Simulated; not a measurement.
# LiAlSi2H3 at 2 levels of theory: results, times and hardware

LiAlSi2H3 has 7 atoms, and is taken here as neutral and with spin multiplicity 2. A run at the r²SCAN-D4/def2-SVP level (78 basis functions) needed 18 s, on 1 thread of an Arm Neoverse V1.

Neighbour distances include: Si–Si 2.29 Å, Al–Si 2.47 Å, Li–Si 2.61 Å, Al–H 1.59 Å. Single points, computed with an electronic-structure code. Settings: unrestricted. Each run used 1 thread of an Arm Neoverse V1.

| Method | Basis | Energy (hartree) | Wall time | Notes |
| --- | --- | --- | --- | --- |
| r²SCAN-D4 | def2-SVP (78 functions) | −830.21829 | 18 s | no search from other starts |
| HF | STO-3G (35 functions) | −819.13907 | 2.8 s |  |

No ratio is drawn from the two times, since the runs differ in settings. ⟨S²⟩ of the unrestricted determinant reaches 1.71, against 0.75 for a pure spin state.

The r²SCAN-D4/def2-SVP run was launched with `dft run input.yaml --threads 1 --pin off --max-ram 2610MiB --events-out events.jsonl --progress --plain --runs-dir runs`.

Times are wall-clock times, each measured once on a shared host, where other jobs can slow it. The times of the program are those of a development build of December 2026. Unless noted, its times include a search for a lower state from other starts. Results belong to these settings; their convergence is not shown here.
